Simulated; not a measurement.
CH5FSSn at 4 levels of theory: results, times and hardware

CH5FSSn (SMILES C[SH+][SnH-][F]) has 9 atoms, and is taken here as neutral and with spin multiplicity 1. A run at the CCSD(T)/def2-SVP level (97 basis functions) took 8.4 s, on 2 threads of an Intel Xeon Platinum 8375C (Ice Lake). Every run below took under ten seconds.

Neighbour distances include: Sn–S 2.84 Å, Sn–F 2.02 Å, C–S 1.83 Å, Sn–H 1.82 Å. Single points, run with an electronic-structure code. Settings: core potential. Each run used 2 threads of an Intel Xeon Platinum 8375C (Ice Lake).

Method   Basis                       Energy (hartree)  Correlation energy (hartree)  HOMO–LUMO gap (eV)  Dipole (D)  Wall time  Notes
PBE0     def2-TZVPD (224 functions)  −753.27887        –                             5.12                2.86        8.4 s      also forces
MP2      def2-TZVPP (224 functions)  −752.13861        −0.93932                      –                   –           6.6 s      11 frozen orbitals
CCSD(T)  def2-SVP (97 functions)     −751.51956        −0.64072                      –                   –           8.4 s      11 frozen orbitals

No ratio to PBE0/def2-TZVPD is drawn for MP2/def2-TZVPP or CCSD(T)/def2-SVP, since the runs differ in settings.

Another geometry was used too. Neighbour distances include: Sn–S 2.83 Å, Sn–F 2.07 Å, C–S 1.81 Å, Sn–H 1.92 Å. Single point, run with an electronic-structure code. Settings: def2-SVP (97 functions); no search from other starts; core potential. r²SCAN-D4 took 1.6 s on 2 threads of an Intel Xeon Platinum 8375C (Ice Lake). Result: energy −753.21605 hartree.

The CCSD(T)/def2-SVP run was launched with:
    dft run input.yaml --threads 2 --pin off --max-ram 4350MiB --events-out events.jsonl --progress --plain --runs-dir runs

Each time is the wall time of a single run on a shared host, where other jobs can slow it. The program was a development build of December 2026, and later builds may differ in speed. Unless noted, its times include a search for a lower state from other starts. Results belong to these settings; their convergence is not shown here.
